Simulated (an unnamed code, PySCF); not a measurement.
CH2AlN at 8 levels of theory: results, times and hardware

CH2AlN has 5 atoms, and is taken here as neutral and with spin multiplicity 1.

Neighbour distances: Al–N 1.81 Å, C–N 1.25 Å, C–H 1.11 Å. Single points, run with PySCF 2.14.0 (with in-house routines). Settings: density fitting. Each one ran with 1 thread of an Arm Neoverse V1.

Method        Basis                         Energy (hartree)  HOMO–LUMO gap (eV)  Dipole (D)  Wall time
LDA           ma-def2-TZVP (123 functions)  −334.65311        2.43                1.74        3.0 s
BP86-D3(BJ)   ma-def2-TZVP (123 functions)  −336.53486        2.55                1.73        3.7 s
M06-L         ma-def2-TZVP (123 functions)  −336.48115        2.99                1.51        6.8 s
HF            ma-def2-TZVP (123 functions)  −335.42225        9.08                1.85        0.54 s
BHandHLYP     ma-def2-TZVP (123 functions)  −336.45274        6.23                1.57        1.4 s
PBE0-D3(BJ)   ma-def2-TZVP (123 functions)  −336.27954        4.46                1.69        1.6 s
PBE0-D3(BJ)   def2-QZVP (244 functions)     −336.29201        4.47                1.67        5.1 s
ωB97X-D3(BJ)  ma-def2-TZVP (123 functions)  −336.55502        8.60                1.71        1.8 s

No ratio to LDA/ma-def2-TZVP is drawn for the higher levels, because of different settings or a very short run.

Another geometry was used too. Neighbour distances: Al–N 1.82 Å, C–N 1.26 Å, C–H 1.12 Å. Single point, computed with the unnamed code. Settings: def2-TZVPP (132 functions), CCSD(T) (7 frozen orbitals). Result: energy −335.87705 hartree, correlation energy −0.45652 hartree.

The CCSD(T)/def2-TZVPP run was launched with:
    dft run input.yaml --threads 1 --pin off --max-ram 2610MiB --events-out events.jsonl --progress --plain --runs-dir runs

Each time is the wall time of a single run on a host shared with other jobs, which makes it rough. The results hold for the settings shown, and need not be converged.
